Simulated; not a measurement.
# Timings for B16N16H36: PBE and PBE0

B16N16H36 has 68 atoms, and is taken here with a charge of −1 and with spin multiplicity 2. A run at the PBE0-D4/def2-SVP level (628 basis functions) finished in 12 s, on one NVIDIA H100 GPU and 2 threads of an AMD EPYC 7R13 (Zen 3).

Neighbour distances: B–N 1.56 to 1.64 Å, N–H 1.02 to 1.03 Å, B–H 1.22 to 1.23 Å. Single points, computed with an electronic-structure code. Settings: def2-SVP (628 functions); unrestricted; no search from other starts; density fitting. Each one ran with one NVIDIA H100 GPU and 2 threads of an AMD EPYC 7R13 (Zen 3).
- PBE-D4 (started from an earlier run): 9.0 s; energy −1294.00082 hartree
- PBE0-D4: 12 s; energy −1294.19496 hartree

No cost ratio is given, since the runs differ in settings. The highest filled level lies above zero in at least one run, where the extra charge is then held only by the finite basis.

The PBE0-D4 run was launched with `dft run in.yaml --threads 2 --pin off --events-out ev --progress --plain --max-ram 32768MiB --backend cuda --devices 0, --max-vram 18GiB`.

Each time is the wall time of a single run on a host shared with other jobs, which makes it rough. Other jobs may have used the GPU too. The program was a development build of December 2026, and later builds may differ in speed. Results belong to these settings; their convergence is not shown here.
